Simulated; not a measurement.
# How long does CCSD(T) take for CH5BO2Si?

CH5BO2Si (SMILES C[SiH]1OB1O) has 10 atoms, and is taken here as neutral and with spin multiplicity 1. A run at the CCSD(T)/def2-TZVPP level (236 basis functions) took 1.7 min, on 4 threads of an Arm Neoverse V1. Every run below took under five minutes.

Neighbour distances include: Si–O 1.74 Å, Si–C 1.86 Å, B–Si 1.89 Å, B–O 1.34 to 1.36 Å. Single points, computed with an electronic-structure code. Hardware for each run: 4 threads of an Arm Neoverse V1.

| Method | Basis | Energy (hartree) | Correlation energy (hartree) | HOMO–LUMO gap (eV) | Dipole (D) | Wall time | Notes |
| --- | --- | --- | --- | --- | --- | --- | --- |
| PBE-D4 | def2-TZVPP (236 functions) | −505.70324 | – | 4.55 | 1.01 | 2.1 s | also forces |
| r²SCAN-D4 | def2-TZVPP (236 functions) | −505.96333 | – | 5.10 | 1.03 | 3.8 s | also forces |
| B3LYP-D4 | def2-TZVPP (236 functions) | −506.14015 | – | 6.16 | 1.03 | 3.6 s | also forces |
| PBE0-D4 | def2-TZVPP (236 functions) | −505.73965 | – | 6.59 | – | 2.3 s |  |
| ωB97X-V | def2-TZVPP (236 functions) | −505.98546 | – | 10.93 | – | 6.5 s |  |
| B2PLYP | def2-TZVPP (236 functions) | −505.82298 | – | – | – | 4.3 s | 9 frozen orbitals |
| MP2 | def2-QZVPP (448 functions) | −505.26049 | −0.92442 | – | – | 17 s | 9 frozen orbitals |
| CCSD(T) | def2-TZVPP (236 functions) | −505.24215 | −0.92538 | – | – | 1.7 min | 9 frozen orbitals |

With matching settings and hardware, r²SCAN-D4/def2-TZVPP took about 1.8 times as long as PBE-D4/def2-TZVPP, and B3LYP-D4/def2-TZVPP about 1.7 times. No ratio to PBE-D4/def2-TZVPP is drawn for the other higher levels, since the runs differ in settings.

The CCSD(T)/def2-TZVPP run was launched with `dft run in.yaml --threads 4 --pin off --events-out ev --progress --plain --max-ram 10444MiB`.

Each time is the wall time of a single run on a shared host, where other jobs can slow it. The times of the program are those of a development build of December 2026. Unless noted, its times include a search for a lower state from other starts. The results hold for the settings shown, and need not be converged.
